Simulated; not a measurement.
How long does CCSD(T) take for LiHO?

LiHO (SMILES [Li+].[OH-]) has 3 atoms, and is taken here as neutral and with spin multiplicity 1. A run at the CCSD(T)/def2-TZVPPD level (79 basis functions) finished in 0.65 s, on 2 threads of an Intel Xeon 6975P-C (Granite Rapids).

Neighbour distances: O–H 0.95 Å. No bond of normal length joins Li and HO, which come within 3.14 Å. Single points, computed with an electronic-structure code. Settings: def2-TZVPPD (79 functions). Each one ran with 2 threads of an Intel Xeon 6975P-C (Granite Rapids).

Method     Energy (hartree)  Correlation energy (hartree)  HOMO–LUMO gap (eV)  Wall time  Notes
PBE-D4     −83.19780         –                             –                   4.7 s
r²SCAN-D4  −83.25112         –                             –                   13 s
B3LYP-D4   −83.30602         –                             –                   4.6 s
PBE0-D4    −83.18901         –                             1.11                0.65 s
ωB97M-V    −83.26114         –                             –                   1.0 s
CCSD(T)    −83.15329         −0.32372                      –                   0.65 s     1 frozen orbital

With matching settings and hardware, r²SCAN-D4 took about 2.8 times as long as PBE-D4, and ωB97M-V about 0.21 times. A ratio under one can come from fewer iterations or a quieter host. No ratio to PBE-D4 is drawn for PBE0-D4 or CCSD(T), because of a very short run.

The CCSD(T) run was launched with:
    dft run in.yaml --threads 2 --pin off --events-out ev --progress --plain --max-ram 5222MiB

Times are wall-clock times, each measured once on a host shared with other jobs, which makes it rough. The program was a development build of December 2026, and later builds may differ in speed. Unless noted, its times include a search for a lower state from other starts. Results belong to these settings; their convergence is not shown here.
